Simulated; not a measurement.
How long does PBE0 take for MoSi4H12O4?

MoSi4H12O4 has 21 atoms, and is taken here with a charge of +1 and with spin multiplicity 2. A run at the PBE0-D4/def2-TZVP level (384 basis functions) needed 57 s, on 4 threads of an Arm Neoverse V1. Every run below took under a minute.

Neighbour distances: Mo–Si 3.30 to 3.31 Å, Mo–O 1.88 to 1.95 Å, Si–O 1.68 to 1.71 Å, Si–H 1.50 to 1.51 Å. Single points, computed with an electronic-structure code. Settings: def2-TZVP (384 functions); unrestricted; no search from other starts; core potential. Each run used 4 threads of an Arm Neoverse V1.

Method     Energy (hartree)  Wall time  Notes
PBE-D4     −1533.57958       21 s       started from an earlier run
r²SCAN-D4  −1534.25424       41 s       started from an earlier run
PBE0-D4    −1533.62167       57 s

No ratio to PBE-D4 is drawn for r²SCAN-D4 or PBE0-D4, because of different settings or a start from an earlier run.

The PBE0-D4 run was launched with:
    dft run in.yaml --threads 4 --pin off --events-out ev --progress --plain --max-ram 6963MiB

Each time is the wall time of a single run on a host shared with other jobs, which makes it rough. The times of the program are those of a development build of December 2026. The results hold for the settings shown, and need not be converged.
